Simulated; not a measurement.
# What PBE and r²SCAN cost for Sr2Mg

The system is a crystal of composition Sr2Mg. A run at the r²SCAN level (3 atoms, 12×12×12 k mesh) needed 1.8 min, on 1 thread of an Arm Neoverse V2.

Cell: 3 atoms, space group Immm, edges of 7.976 Å, angles of 150.7°, 149° and 43.2°, 42.51 Å³ per atom. Single points with forces and stress, run with an electronic-structure code. Settings: no spin polarisation. Each run used 1 thread of an Arm Neoverse V2.
- PBE (plane waves to 420 eV with PAW; 14×14×14 mesh; also analysis of states): 2.9 min; no gap, pressure 0.1 GPa, largest force 0.042 eV/Å
- r²SCAN (plane waves to 500 eV with PAW; 12×12×12 mesh; also Bader charges and fields on a grid): 1.8 min; no gap, pressure 0.3 GPa, largest force 0.091 eV/Å

No ratio is drawn from the two times, since the runs differ in settings.

The r²SCAN run was launched with `dft run input.yaml --threads 1 --pin off --max-ram 2560MiB --backend cpu --events-out ev --progress --plain --runs-dir out`.

Each time is the wall time of a single run on a shared host, where other jobs can slow it. The program was a development build of December 2026, and later builds may differ in speed. The results hold for the settings shown, and need not be converged.
